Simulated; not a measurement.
Timings for Zr31CdO64: r²SCAN and HSE06

The system is a supercell of composition Zr31CdO64 with a charge of −1 per cell. A run at the HSE06 level (96 atoms, 1×1×1 shifted k mesh) finished in 74 s, on one NVIDIA GB200 GPU and 8 threads of an Arm Neoverse V2. Every run below took under five minutes.

Cell: 96 atoms, edges of 10.256, 10.423 and 10.590 Å, angles of 90°, 99.6° and 90°, 11.63 Å³ per atom. Single points with forces, populations and analysis of states, run with an electronic-structure code. Settings: a 1×1×1 shifted k mesh; spin-polarised; symmetry off. Each run used one NVIDIA GB200 GPU and 8 threads of an Arm Neoverse V2.

Method  Basis        Gap (eV)  Largest force (eV/Å)  Net moment (μB)  Wall time
r²SCAN  PAW, 500 eV  0.21      0.250                 1.00             7.8 s
HSE06   PAW, 420 eV  0.82      0.579                 1.00             74 s

No ratio is drawn from the two times, since the runs differ in settings.

The HSE06 run was launched with:
    dft run in.yaml --threads 8 --pin off --max-ram 118750MiB --runs-dir r --events-out ev --progress --plain --backend cuda --devices 0, --max-vram 170GiB

Times are wall-clock times, each measured once on a shared host, where other jobs can slow it. Other jobs may have used the GPU too. The program was a development build of December 2026, and later builds may differ in speed. With spin, its times can include a search for a lower state. Gaps lie between the cell's highest filled and lowest empty level on the k mesh. The results hold for the settings shown, and need not be converged.
